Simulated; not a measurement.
# What PBE and HSE06 cost for CuZn15O15

The system is a supercell of composition CuZn15O15 with a charge of +1 per cell. A run at the HSE06 level (31 atoms, 1×1×1 shifted k mesh) finished in 67 s, on 8 threads of an AMD EPYC 7R43 (Zen 3), building on an earlier run. Every run below took under five minutes.

Cell: 31 atoms, edges of 6.560, 6.560 and 10.588 Å, angles of 90°, 90° and 120°, 12.73 Å³ per atom. Single points with forces, run with an electronic-structure code. Settings: a 1×1×1 shifted k mesh; no spin polarisation. Each run used 8 threads of an AMD EPYC 7R43 (Zen 3).
- LDA (plane waves to 420 eV with PAW (an earlier set)): 8.5 s; gap 1.59 eV, largest force 0.457 eV/Å
- PBE (plane waves to 550 eV with PAW (an earlier set)): 11 s; gap 1.61 eV, largest force 0.021 eV/Å
- r²SCAN (plane waves to 500 eV with PAW (an earlier set)): 12 s; gap 1.78 eV, largest force 0.173 eV/Å
- HSE06 (plane waves to 420 eV with PAW (an earlier set); started from an earlier run; also populations and analysis of states): 67 s; gap 3.06 eV, largest force 0.243 eV/Å

No ratio to PBE is drawn for r²SCAN or HSE06, since the runs differ in settings. The gap is 1.47 eV wider with HSE06 than with LDA. At one k point in this cell, the results of HSE06 may be off.

The HSE06 run was launched with `dft run input.yaml --threads 8 --pin off --max-ram 19783MiB --backend cpu --events-out ev --progress --plain --runs-dir out`.

Each time is the wall time of a single run on a shared host, where other jobs can slow it. The program was a development build of December 2026, and later builds may differ in speed. Gaps lie between the cell's highest filled and lowest empty level on the k mesh. The 1×1×1 mesh is coarse, and a denser one would cost more. Results belong to these settings; their convergence is not shown here.
